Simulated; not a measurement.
# BSiH6O2F: results and run times by method

BSiH6O2F has 11 atoms, and is taken here as neutral and with spin multiplicity 1. A geometry optimisation at the B3LYP/def2-SVP level (104 basis functions) finished in 74 s, on 2 threads of an Arm Neoverse V2. Every run below took under five minutes.

Neighbour distances at the start include: Si–O 1.68 Å, B–F 1.34 Å, B–O 1.35 to 1.38 Å, Si–H 1.49 Å. No bond of normal length joins BSiH4O2F and H2, which come within 2.22 Å. Geometry optimisation, run with an electronic-structure code. Settings: def2-SVP (104 functions). B3LYP took 74 s on 2 threads of an Arm Neoverse V2. Result: energy −568.13825 hartree, dipole 0.93 D.

Neighbour distances at the start include: Si–O 1.65 Å, B–F 1.33 Å, B–O 1.34 to 1.37 Å, Si–H 1.47 Å. No bond of normal length joins BSiH4O2F and H2, which come within 2.22 Å. Geometry optimisation, run with an electronic-structure code. Settings: 6-31G* (91 functions). HF took 85 s on 1 thread of an Arm Neoverse V1. Result: energy −566.43492 hartree, dipole 1.00 D.

The B3LYP/def2-SVP run was launched with `dft run input.yaml --threads 2 --pin off --max-ram 3072MiB --backend cpu --events-out ev --progress --plain --runs-dir out`.

Each time is the wall time of a single run on a host shared with other jobs, which makes it rough. The program was a development build of December 2026, and later builds may differ in speed. Unless noted, its times include a search for a lower state from other starts. The results hold for the settings shown, and need not be converged.
